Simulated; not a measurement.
# The cost of calculations on CH7NOSSi

CH7NOSSi (SMILES CS[SiH](N)O) has 12 atoms, and is taken here as neutral and with spin multiplicity 1. A run at the CCSD(T)/def2-TZVPP level (275 basis functions) took 4.0 min, on 4 threads of an Arm Neoverse V1. Every run below took under five minutes.

Neighbour distances include: Si–S 2.12 Å, C–S 1.82 Å, Si–O 1.65 Å, Si–N 1.70 Å. Single points, run with an electronic-structure code. Hardware for each run: 4 threads of an Arm Neoverse V1.

| Method | Basis | Energy (hartree) | Correlation energy (hartree) | HOMO–LUMO gap (eV) | Dipole (D) | Wall time | Notes |
| --- | --- | --- | --- | --- | --- | --- | --- |
| PBE-D4 | def2-TZVPP (275 functions) | −859.67320 | – | 5.10 | 1.52 | 3.0 s | also forces |
| r²SCAN-D4 | def2-TZVPP (275 functions) | −860.05103 | – | 5.74 | 1.56 | 6.0 s | also forces |
| PBE0-D4 | def2-TZVPP (275 functions) | −859.74645 | – | 7.21 | – | 3.9 s |  |
| ωB97M-V | def2-TZVPP (275 functions) | −860.08191 | – | 11.08 | 1.58 | 14 s | also forces |
| ωB97X-V | def2-TZVPP (275 functions) | −860.03315 | – | 11.59 | – | 9.5 s |  |
| B2PLYP | def2-TZVPP (275 functions) | −859.81594 | – | – | – | 7.0 s | 13 frozen orbitals |
| MP2 | def2-QZVPP (521 functions) | −858.97096 | −1.00337 | – | – | 33 s | 13 frozen orbitals |
| CCSD(T) | def2-TZVPP (275 functions) | −858.95365 | −1.01537 | – | – | 4.0 min | 13 frozen orbitals |

With matching settings and hardware, r²SCAN-D4/def2-TZVPP took about 2.0 times as long as PBE-D4/def2-TZVPP, and ωB97M-V/def2-TZVPP about 4.7 times. No ratio to PBE-D4/def2-TZVPP is drawn for the other higher levels, since the runs differ in settings.

Neighbour distances at the start include: Si–S 2.08 Å, C–S 1.75 Å, Si–O 1.64 Å, Si–N 1.73 Å. Geometry optimisations, run with an electronic-structure code.

| Method | Basis | Energy (hartree) | Dipole (D) | Wall time | Hardware |
| --- | --- | --- | --- | --- | --- |
| PBE-D4 | def2-SVP (113 functions) | −859.20911 | 1.69 | 23 s | 4 threads, Arm Neoverse V1 |
| r²SCAN | STO-3G (40 functions) | −849.89328 | 1.10 | 64 s | 1 thread, Intel Xeon Platinum 8488C (Sapphire Rapids) |
| B3LYP-D4 | def2-SVP (113 functions) | −859.78241 | 1.92 | 49 s | 2 threads, Arm Neoverse V2 |

No ratio to PBE-D4/def2-SVP is drawn for r²SCAN/STO-3G or B3LYP-D4/def2-SVP, since the runs differ in hardware and settings.

The CCSD(T)/def2-TZVPP run was launched with `dft run in.yaml --threads 4 --pin off --events-out ev --progress --plain --max-ram 10444MiB`.

Each time is the wall time of a single run on a shared host, where other jobs can slow it. The program was a development build of December 2026, and later builds may differ in speed. Unless noted, its times include a search for a lower state from other starts. Results belong to these settings; their convergence is not shown here.
